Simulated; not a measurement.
MnP2 at 2 levels of theory: results, times and hardware

The system is a crystal of composition MnP2. A run at the r²SCAN level (3 atoms, 12×12×8 k mesh) took 24 s, on 2 threads of an Arm Neoverse V2.

Cell: 3 atoms, space group P-3m1, edges of 2.947, 2.947 and 4.937 Å, angles of 90°, 90° and 120°, 12.38 Å³ per atom. Single points with forces and stress, run with an electronic-structure code. Settings: a 12×12×8 k mesh. Hardware for each run: 2 threads of an Arm Neoverse V2.

Method  Basis        Gap (eV)  Pressure (GPa)  Largest force (eV/Å)  Net moment (μB)  Wall time  Notes
PBE     PAW, 420 eV  none      −0.2            0.015                 –                2.3 s      no spin polarisation
r²SCAN  PAW, 500 eV  none      7.2             0.139                 1.72             24 s       spin-polarised; also populations and fields on a grid

No ratio is drawn from the two times, since the runs differ in settings.

The r²SCAN run was launched with:
    dft run input.yaml --threads 2 --pin off --max-ram 2662MiB --backend cpu --events-out ev --progress --plain --runs-dir out

Each time is the wall time of a single run on a host shared with other jobs, which makes it rough. The program was a development build of December 2026, and later builds may differ in speed. With spin, its times can include a search for a lower state. The results hold for the settings shown, and need not be converged.
